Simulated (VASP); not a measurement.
# How long does r²SCAN take for Na3BGeH2?

The system is a crystal of composition Na3BGeH2. A run at the r²SCAN level (7 atoms, 6×6×8 k mesh) finished in 10 min in VASP, with 1 MPI rank on an Intel Xeon.

Cell: 7 atoms, space group P-3m1, edges of 6.620, 6.620 and 3.656 Å, angles of 90°, 90° and 120°, 19.82 Å³ per atom. Single points with forces and stress, computed with VASP 6.6.1. Settings: a 6×6×8 k mesh; no spin polarisation.
- PBE (plane waves to 500 eV with PAW (B, Ge_d, H, Na_pv)): 2.1 min with 1 MPI rank on an AMD EPYC (Zen 5); gap 0.05 eV, pressure −0.1 GPa, largest force 0.007 eV/Å
- r²SCAN (plane waves to 550 eV with PAW (B, Ge_d, H, Na_pv); also fields on a grid): 10 min with 1 MPI rank on an Intel Xeon; gap 0.14 eV, pressure −0.8 GPa, largest force 0.044 eV/Å

No ratio is drawn from the two times, since the runs differ in hardware and settings. The time of r²SCAN includes a first step with PBE, which took 2.4 min.

Each step of the r²SCAN run was launched with `mpirun -np 1 vasp_std > vasp.out`.

Times are wall-clock times, each measured once on a shared host, where other jobs can slow it. Gaps are read on the k mesh, which can miss the band edges. Results belong to these settings; their convergence is not shown here.
